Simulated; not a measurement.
Timings for Al2Si: PBE, CCSDT(Q) and more

Al2Si has 3 atoms, and is taken here as neutral and with spin multiplicity 3, which need not be its ground state. A run at the CCSDT(Q)/cc-pVTZ level (102 basis functions) took 15 s, on one NVIDIA H100 GPU and 2 threads of an AMD EPYC 7R13 (Zen 3).

Neighbour distances: Al–Si 2.53 Å. Single points, run with an electronic-structure code. Settings: cc-pVTZ (102 functions).

Method    Energy (hartree)  Correlation energy (hartree)  Wall time  Hardware                                            Notes
PBE       −773.85884        –                             4.0 s      1 × NVIDIA H100 + 2 threads, AMD EPYC 7R13 (Zen 3)  unrestricted
r²SCAN    −774.18370        –                             4.5 s      1 × NVIDIA H100 + 2 threads, AMD EPYC 7R13 (Zen 3)  unrestricted
HF        −772.71902        –                             19 s       1 thread, AMD EPYC 7R13 (Zen 3)                     unrestricted
B3LYP     −774.33111        –                             3.4 s      1 × NVIDIA H100 + 2 threads, AMD EPYC 7R13 (Zen 3)  unrestricted
PBE0      −773.92556        –                             2.7 s      1 × NVIDIA H100 + 2 threads, AMD EPYC 7R13 (Zen 3)  unrestricted
ωB97M-V   −774.22473        –                             4.7 s      1 × NVIDIA H100 + 2 threads, AMD EPYC 7R13 (Zen 3)  unrestricted
PBE-QIDH  −773.64869        –                             4.4 s      1 × NVIDIA H100 + 2 threads, AMD EPYC 7R13 (Zen 3)  15 frozen orbitals; unrestricted
RPA@PBE   −773.08588        −0.39755                      5.5 s      1 × NVIDIA H100 + 2 threads, AMD EPYC 7R13 (Zen 3)  15 frozen orbitals; unrestricted
CCSD(T)   −772.95227        −0.23966                      7.0 s      1 × NVIDIA H100 + 2 threads, AMD EPYC 7R13 (Zen 3)  15 frozen orbitals; restricted open-shell
CCSDT(Q)  −772.95530        −0.24269                      15 s       1 × NVIDIA H100 + 2 threads, AMD EPYC 7R13 (Zen 3)  15 frozen orbitals; restricted open-shell

No ratio to PBE is drawn for the higher levels, because of different settings or searches for a lower state. ⟨S²⟩ of the unrestricted determinant reaches 2.28, against 2.00 for a pure spin state. CCSDT(Q) lies 3.03 millihartree below CCSD(T).

The CCSDT(Q) run was launched with:
    dft run in.yaml --threads 2 --pin off --events-out ev --progress --plain --max-ram 16896MiB --backend cuda --devices 0, --max-vram 18GiB

Times are wall-clock times, each measured once on a shared host, where other jobs can slow it. Other jobs may have used the GPU too. The times of the program are those of a development build of December 2026. Unless noted, its times include a search for a lower state from other starts. The results hold for the settings shown, and need not be converged.
